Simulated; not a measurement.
# The cost of calculations on Cu3O4

Cu3O4 has 7 atoms, and is taken here with a charge of −1 and with spin multiplicity 1. A run at the MP2/def2-TZVPD level (304 basis functions) took 2.6 min, on 4 threads of an Intel Xeon 6975P-C (Granite Rapids), building on an earlier run. Every run below took under five minutes.

Neighbour distances: Cu–O 1.70 to 1.76 Å. Single points, computed with an electronic-structure code. Settings: no search from other starts. Hardware for each run: 4 threads of an Intel Xeon 6975P-C (Granite Rapids).
- PBE-D4 (def2-TZVPD, 304 functions; started from an earlier run; also forces): 44 s; energy −5221.61721 hartree
- B97M-V (def2-TZVPD, 304 functions; started from an earlier run): 16 s; energy −5221.49366 hartree, HOMO–LUMO gap 0.27 eV
- r²SCAN-D4 (def2-TZVPD, 304 functions; started from an earlier run): 34 s; energy −5222.42804 hartree
- HF (STO-3G, 74 functions): 4.4 s; energy −5156.19754 hartree, HOMO–LUMO gap 7.43 eV
- B2PLYP (def2-TZVPD, 304 functions; 31 frozen orbitals; started from an earlier run): 2.9 min; energy −5221.52408 hartree
- MP2 (def2-TZVPD, 304 functions; 31 frozen orbitals; started from an earlier run): 2.6 min; energy −5218.60049 hartree, correlation energy −2.57828 hartree

No ratio to PBE-D4/def2-TZVPD is drawn for the higher levels, since the runs differ in settings. The highest filled level lies above zero in at least one run, where the extra charge is then held only by the finite basis.

The MP2/def2-TZVPD run was launched with `dft run in.yaml --threads 4 --pin off --events-out ev --progress --plain --max-ram 4787MiB`.

Each time is the wall time of a single run on a host shared with other jobs, which makes it rough. The times of the program are those of a development build of December 2026. The results hold for the settings shown, and need not be converged.
